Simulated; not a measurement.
# What PBE and r²SCAN cost for BaSiO3

The system is a crystal of composition BaSiO3. A relaxation of cell and atoms at the r²SCAN level (20 atoms, 6×4×2 k mesh) took 81 s, on 8 threads of an AMD EPYC 9R45 (Zen 5). Every run below took under five minutes.

Starting cell: 20 atoms, space group P2_12_12_1, edges of 4.638, 5.692 and 12.708 Å, angles of 90°, 16.77 Å³ per atom. Relaxations of cell and atoms, run with an electronic-structure code. Settings: a 6×4×2 k mesh; no spin polarisation.

| Method | Basis | Relaxed volume (Å³/atom) | Gap (eV) | Wall time | Hardware | Notes |
| --- | --- | --- | --- | --- | --- | --- |
| PBE-D3(BJ) | PAW (an earlier set), 420 eV | 16.05 | 4.80 | 68 s | 8 threads, Intel Xeon 6975P-C (Granite Rapids) |  |
| PBEsol | PAW (an earlier set), 420 eV | 15.79 | 4.73 | 81 s | 8 threads, Intel Xeon 6975P-C (Granite Rapids) |  |
| r²SCAN | PAW (an earlier set), 500 eV | 16.08 | 5.37 | 81 s | 8 threads, AMD EPYC 9R45 (Zen 5) | also fields on a grid |

No ratio to PBE-D3(BJ) is drawn for r²SCAN, since the runs differ in hardware and settings.

The r²SCAN run was launched with `dft run input.yaml --threads 8 --pin off --max-ram 22528MiB --backend cpu --events-out ev --progress --plain --runs-dir out`.

Each time is the wall time of a single run on a shared host, where other jobs can slow it. The program was a development build of December 2026, and later builds may differ in speed. Gaps are read on the k mesh, which can miss the band edges. Results belong to these settings; their convergence is not shown here.
